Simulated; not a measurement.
# The cost of calculations on BSiHO

BSiHO has 4 atoms, and is taken here with a charge of +1 and with spin multiplicity 2. A run at the CCSD(T)/def2-QZVPP level (214 basis functions) took 36 s, on 4 threads of an Arm Neoverse V2. Every run below took under a minute.

Neighbour distances: Si–O 1.90 Å, B–Si 2.09 Å, B–O 1.28 Å, B–H 1.18 Å. Single points, computed with an electronic-structure code.

| Method | Basis | Energy (hartree) | Correlation energy (hartree) | Wall time | Hardware | Notes |
| --- | --- | --- | --- | --- | --- | --- |
| PBE | cc-pVDZ (51 functions) | −389.57928 | – | 1.2 s | 1 thread, Arm Neoverse V2 | unrestricted |
| r²SCAN | cc-pVDZ (51 functions) | −389.75947 | – | 3.2 s | 1 thread, Arm Neoverse V2 | unrestricted |
| HF | cc-pVDZ (51 functions) | −388.77216 | – | 0.69 s | 1 thread, Arm Neoverse V2 | unrestricted |
| B3LYP | cc-pVDZ (51 functions) | −389.86543 | – | 1.5 s | 1 thread, Arm Neoverse V2 | unrestricted |
| PBE0 | cc-pVDZ (51 functions) | −389.60343 | – | 1.7 s | 1 thread, Arm Neoverse V2 | unrestricted |
| ωB97M-V | cc-pVDZ (51 functions) | −389.80041 | – | 7.0 s | 1 thread, Arm Neoverse V2 | unrestricted |
| PBE-QIDH | cc-pVDZ (51 functions) | −389.46891 | – | 2.6 s | 1 thread, Arm Neoverse V2 | 7 frozen orbitals; unrestricted |
| MP2 | cc-pVDZ (51 functions) | −389.08774 | −0.31558 | 0.63 s | 1 thread, Arm Neoverse V2 | 7 frozen orbitals; unrestricted |
| RPA@PBE | cc-pVDZ (51 functions) | −389.26949 | −0.52611 | 1.8 s | 1 thread, Arm Neoverse V2 | 7 frozen orbitals; unrestricted |
| SC-NEVPT2(3,6) | STO-3G (20 functions) | −384.32174 | – | 0.91 s | 1 thread, Arm Neoverse V2 | frozen core; restricted open-shell |
| CCSD(T) | cc-pVDZ (51 functions) | −389.12403 | −0.35187 | 2.9 s | 1 thread, Arm Neoverse V2 | 7 frozen orbitals; unrestricted |
| CCSD(T) | def2-TZVPP (118 functions) | −389.24305 | −0.42519 | 14 s | 1 × NVIDIA H100 + 2 threads, AMD EPYC 7R13 (Zen 3) | 7 frozen orbitals; unrestricted |
| CCSD(T) | def2-QZVPP (214 functions) | −389.28219 | −0.45105 | 36 s | 4 threads, Arm Neoverse V2 | 7 frozen orbitals; unrestricted |
| CCSDT(Q) | cc-pVDZ (51 functions) | −389.12643 | −0.35427 | 47 s | 1 thread, Arm Neoverse V2 | 7 frozen orbitals; unrestricted |

No ratio to PBE/cc-pVDZ is drawn for the higher levels, because of different hardware or settings or searches for a lower state. CCSDT(Q)/cc-pVDZ lies 2.40 millihartree below CCSD(T)/cc-pVDZ.

The CCSD(T)/def2-QZVPP run was launched with `dft run in.yaml --threads 4 --pin off --events-out ev --progress --plain --max-ram 9574MiB`.

Each time is the wall time of a single run on a shared host, where other jobs can slow it. Other jobs may have used the GPU too. The times of the program are those of a development build of December 2026. Unless noted, its times include a search for a lower state from other starts. The results hold for the settings shown, and need not be converged.
